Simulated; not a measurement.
# C4H6Li: results and run times by method

C4H6Li has 11 atoms, and is taken here with a charge of +1 and with spin multiplicity 1. A run at the r²SCAN-D4/def2-SVP level (95 basis functions) finished in 1.2 s, on 2 threads of an Arm Neoverse V2.

Neighbour distances: C–C 1.29 to 1.53 Å, Li–C 2.21 to 2.40 Å, C–H 1.06 to 1.10 Å. Single points, computed with an electronic-structure code. Each one ran with 2 threads of an Arm Neoverse V2.

| Method | Basis | Energy (hartree) | Wall time | Notes |
| --- | --- | --- | --- | --- |
| r²SCAN-D4 | def2-SVP (95 functions) | −163.04121 | 1.2 s | no search from other starts |
| HF | STO-3G (31 functions) | −160.17798 | 0.10 s |  |

No cost ratio is given, since the runs differ in settings.

The r²SCAN-D4/def2-SVP run was launched with `dft run input.yaml --threads 2 --pin off --max-ram 4350MiB --events-out events.jsonl --progress --plain --runs-dir runs`.

Times are wall-clock times, each measured once on a host shared with other jobs, which makes it rough. The program was a development build of December 2026, and later builds may differ in speed. Unless noted, its times include a search for a lower state from other starts. The results hold for the settings shown, and need not be converged.
